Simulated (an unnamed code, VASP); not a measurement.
# LuLa2Sb3: PBEsol and r²SCAN

The system is a crystal of composition LuLa2Sb3. A relaxation of cell and atoms at the r²SCAN+rVV10 level (6 atoms, 6×6×4 k mesh) finished in 92 s in the unnamed code, on 2 threads of an Intel Xeon 6975P-C (Granite Rapids).

Starting cell: 6 atoms, space group P-6m2, edges of 5.063, 5.063 and 7.915 Å, angles of 90°, 90° and 120°, 29.28 Å³ per atom. Relaxation of cell and atoms, run with the unnamed code. Settings: plane waves to 500 eV with PAW; a 6×6×4 k mesh; no spin polarisation. r²SCAN+rVV10 took 92 s on 2 threads of an Intel Xeon 6975P-C (Granite Rapids). Result: relaxed volume 30.14 Å³/atom, no gap.

The cell is the same as at the start above. Single point with forces and stress, run with VASP 6.6.1. Settings: plane waves to 600 eV with PAW (La, Lu, Sb); a 6×6×2 k mesh; no spin polarisation; PBEsol. Result: no gap, pressure 0.1 GPa.

The r²SCAN+rVV10 run was launched with `dft run input.yaml --threads 2 --pin off --max-ram 2211MiB --backend cpu --events-out ev --progress --plain --runs-dir out`.

Each time is the wall time of a single run on a shared host, where other jobs can slow it. The times of the unnamed code are those of a development build of December 2026. The results hold for the settings shown, and need not be converged.
